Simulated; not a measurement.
# What HF and r²SCAN cost for CH2AlInO

CH2AlInO has 6 atoms, and is taken here with a charge of +1 and with spin multiplicity 2. A run at the r²SCAN-D4/def2-SVP level (82 basis functions) took 6.0 s, on 1 thread of an Arm Neoverse V1.

Neighbour distances include: In–O 2.38 Å, Al–O 1.74 Å, Al–C 2.00 Å, C–O 1.48 Å. Single points, run with an electronic-structure code. Settings: unrestricted. Hardware for each run: 1 thread of an Arm Neoverse V1.

| Method | Basis | Energy (hartree) | Wall time | Notes |
| --- | --- | --- | --- | --- |
| r²SCAN-D4 | def2-SVP (82 functions) | −546.67233 | 6.0 s | no search from other starts; core potential |
| HF | STO-3G (48 functions) | −6034.15678 | 6.0 s |  |

No ratio is drawn from the two times, since the runs differ in settings.

The r²SCAN-D4/def2-SVP run was launched with `dft run input.yaml --threads 1 --pin off --max-ram 2610MiB --events-out events.jsonl --progress --plain --runs-dir runs`.

Times are wall-clock times, each measured once on a shared host, where other jobs can slow it. The program was a development build of December 2026, and later builds may differ in speed. Unless noted, its times include a search for a lower state from other starts. The results hold for the settings shown, and need not be converged.
